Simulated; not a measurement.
# The cost of calculations on CH4Al2B

CH4Al2B has 8 atoms, and is taken here as neutral and with spin multiplicity 2. A run at the r²SCAN-D4/def2-SVP level (84 basis functions) needed 3.6 s, on 2 threads of an Intel Xeon Platinum 8259CL (Cascade Lake). Every run below took under ten seconds.

Neighbour distances include: Al–Al 2.64 Å, Al–C 2.03 Å, Al–B 2.03 to 2.53 Å, B–C 1.39 Å. Single points, run with an electronic-structure code. Settings: unrestricted. Each run used 2 threads of an Intel Xeon Platinum 8259CL (Cascade Lake).

| Method | Basis | Energy (hartree) | Wall time | Notes |
| --- | --- | --- | --- | --- |
| r²SCAN-D4 | def2-SVP (84 functions) | −549.79497 | 3.6 s | no search from other starts |
| HF | STO-3G (32 functions) | −541.94772 | 0.83 s |  |

No ratio is drawn from the two times, since the runs differ in settings. ⟨S²⟩ of the unrestricted determinant reaches 1.07, against 0.75 for a pure spin state.

The r²SCAN-D4/def2-SVP run was launched with `dft run input.yaml --threads 2 --pin off --max-ram 4350MiB --events-out events.jsonl --progress --plain --runs-dir runs`.

Each time is the wall time of a single run on a host shared with other jobs, which makes it rough. The program was a development build of December 2026, and later builds may differ in speed. Unless noted, its times include a search for a lower state from other starts. Results belong to these settings; their convergence is not shown here.
